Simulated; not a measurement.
# What PBE and CCSD(T) cost for C3H6AlN

C3H6AlN has 11 atoms, and is taken here as neutral and with spin multiplicity 1. A run at the CCSD(T)/def2-TZVPP level (250 basis functions) took 1.8 min, on 4 threads of an AMD EPYC 7R43 (Zen 3). Every run below took under five minutes.

Neighbour distances include: Al–C 2.05 to 2.29 Å, C–N 1.35 Å, C–C 1.28 to 1.35 Å, Al–H 1.58 to 1.59 Å. Single points, computed with an electronic-structure code. Each run used 4 threads of an AMD EPYC 7R43 (Zen 3).

| Method | Basis | Energy (hartree) | Correlation energy (hartree) | HOMO–LUMO gap (eV) | Dipole (D) | Wall time | Notes |
| --- | --- | --- | --- | --- | --- | --- | --- |
| PBE-D4 | def2-TZVPP (250 functions) | −414.76357 | – | 3.64 | 2.76 | 3.3 s | also forces |
| r²SCAN-D4 | def2-TZVPP (250 functions) | −414.98919 | – | 4.07 | 2.81 | 5.5 s | also forces |
| PBE0-D4 | def2-TZVPP (250 functions) | −414.79764 | – | 5.69 | – | 3.4 s |  |
| ωB97M-V | def2-TZVPP (250 functions) | −415.01863 | – | 9.68 | 2.74 | 11 s | also forces |
| ωB97X-V | def2-TZVPP (250 functions) | −415.01708 | – | 10.00 | – | 7.0 s |  |
| B2PLYP | def2-TZVPP (250 functions) | −414.84426 | – | – | – | 6.0 s | 9 frozen orbitals |
| MP2 | def2-QZVPP (478 functions) | −414.29754 | −0.82298 | – | – | 21 s | 9 frozen orbitals |
| CCSD(T) | def2-TZVPP (250 functions) | −414.30429 | −0.84472 | – | – | 1.8 min | 9 frozen orbitals |

At the same numerical settings on the same kind of machine, r²SCAN-D4/def2-TZVPP took about 1.7 times as long as PBE-D4/def2-TZVPP, and ωB97M-V/def2-TZVPP about 3.2 times. No ratio to PBE-D4/def2-TZVPP is drawn for the other higher levels, since the runs differ in settings.

The CCSD(T)/def2-TZVPP run was launched with `dft run in.yaml --threads 4 --pin off --events-out ev --progress --plain --max-ram 10444MiB`.

Times are wall-clock times, each measured once on a shared host, where other jobs can slow it. The program was a development build of December 2026, and later builds may differ in speed. Unless noted, its times include a search for a lower state from other starts. Results belong to these settings; their convergence is not shown here.
